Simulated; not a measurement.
# What PBE and CCSD(T) cost for CH4NSi

CH4NSi (SMILES N[C+]=[SiH2]) has 7 atoms, and is taken here with a charge of +1 and with spin multiplicity 1. A run at the CCSD(T)/def2-TZVPP level (160 basis functions) finished in 65 s, on 2 threads of an Intel Xeon at 2.5 GHz.

Neighbour distances: Si–C 1.70 Å, C–N 1.25 Å, Si–H 1.47 Å, N–H 1.02 Å. The geometry need not be a minimum. Single points, computed with an electronic-structure code. Settings: def2-TZVPP (160 functions). Hardware for each run: 2 threads of an Intel Xeon at 2.5 GHz.

| Method | Energy (hartree) | Correlation energy (hartree) | HOMO–LUMO gap (eV) | Wall time | Notes |
| --- | --- | --- | --- | --- | --- |
| PBE-D4 | −384.18672 | – | – | 7.6 s |  |
| r²SCAN-D4 | −384.36616 | – | – | 10 s |  |
| B3LYP-D4 | −384.48134 | – | – | 6.0 s |  |
| PBE0-D4 | −384.21502 | – | 4.83 | 6.5 s |  |
| ωB97M-V | −384.38704 | – | – | 25 s |  |
| CCSD(T) | −383.80755 | −0.50879 | – | 65 s | 7 frozen orbitals |

No ratio to PBE-D4 is drawn for the higher levels, because of possibly different loads on the hosts. A busy host probably lengthened the run of PBE-D4.

The CCSD(T) run was launched with `dft run in.yaml --threads 2 --pin off --events-out ev --progress --plain --max-ram 4352MiB`.

Each time is the wall time of a single run on a host shared with other jobs, which makes it rough. The times of the program are those of a development build of December 2026. Unless noted, its times include a search for a lower state from other starts. Results belong to these settings; their convergence is not shown here.
